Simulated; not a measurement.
# How long does CCSD(T) take for C3H5Cl2Ga?

C3H5Cl2Ga (SMILES C=[C](C)[Ga]([Cl])[Cl]) has 11 atoms, and is taken here as neutral and with spin multiplicity 1. A run at the CCSD(T)/def2-SVP level (135 basis functions) finished in 9.9 s, on 2 threads of an AMD EPYC 9R45 (Zen 5).

Neighbour distances: Ga–Cl 2.14 to 2.15 Å, Ga–C 1.94 Å, C–C 1.34 to 1.50 Å, C–H 1.09 to 1.10 Å. Single points, computed with an electronic-structure code. Each run used 2 threads of an AMD EPYC 9R45 (Zen 5).

| Method | Basis | Energy (hartree) | Correlation energy (hartree) | HOMO–LUMO gap (eV) | Dipole (D) | Wall time | Notes |
| --- | --- | --- | --- | --- | --- | --- | --- |
| PBE0 | def2-SVPD (192 functions) | −2961.38389 | – | 6.47 | 3.19 | 3.3 s | also forces |
| MP2 | def2-TZVPP (295 functions) | −2960.03136 | −1.08929 | – | – | 4.5 s | 22 frozen orbitals |
| CCSD(T) | def2-SVP (135 functions) | −2959.20404 | −0.95242 | – | – | 9.9 s | 22 frozen orbitals |

No ratio to PBE0/def2-SVPD is drawn for MP2/def2-TZVPP or CCSD(T)/def2-SVP, since the runs differ in settings.

Another geometry was used too. Neighbour distances: Ga–Cl 2.10 to 2.11 Å, Ga–C 2.04 Å, C–C 1.32 to 1.49 Å, C–H 1.08 to 1.09 Å. Single point, run with an electronic-structure code. Settings: def2-SVP (135 functions); no search from other starts. r²SCAN-D4 took 1.1 s on 2 threads of an AMD EPYC 9R45 (Zen 5). Result: energy −2961.92344 hartree, HOMO–LUMO gap 5.05 eV.

The CCSD(T)/def2-SVP run was launched with `dft run input.yaml --threads 2 --pin off --max-ram 6090MiB --events-out events.jsonl --progress --plain --runs-dir runs`.

Each time is the wall time of a single run on a shared host, where other jobs can slow it. The times of the program are those of a development build of December 2026. Unless noted, its times include a search for a lower state from other starts. Results belong to these settings; their convergence is not shown here.
